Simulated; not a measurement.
# B2SiHOCl at 2 levels of theory: results, times and hardware

B2SiHOCl has 6 atoms, and is taken here as neutral and with spin multiplicity 3, which need not be its ground state. A run at the PBE0/def2-TZVPD level (212 basis functions) finished in 19 s, on 1 thread of an Arm Neoverse V2. Every run below took under a minute.

Neighbour distances include: Si–Cl 2.22 Å, B–Cl 2.08 Å, B–Si 1.98 Å, B–O 1.21 Å. Single point, run with an electronic-structure code. Settings: def2-TZVPD (212 functions); unrestricted. PBE0 took 19 s on 1 thread of an Arm Neoverse V2. Result: energy −874.83472 hartree.

Another geometry was used too. Neighbour distances include: Si–Cl 2.35 Å, B–Cl 2.04 Å, B–Si 1.96 Å, B–O 1.20 Å. Single point, computed with an electronic-structure code. Settings: def2-SVP (83 functions); unrestricted; no search from other starts. r²SCAN-D4 took 5.4 s on 1 thread of an Arm Neoverse V2. Result: energy −874.73174 hartree.

The PBE0/def2-TZVPD run was launched with `dft run input.yaml --threads 1 --pin off --max-ram 2610MiB --events-out events.jsonl --progress --plain --runs-dir runs`.

Times are wall-clock times, each measured once on a shared host, where other jobs can slow it. The program was a development build of December 2026, and later builds may differ in speed. Unless noted, its times include a search for a lower state from other starts. Results belong to these settings; their convergence is not shown here.
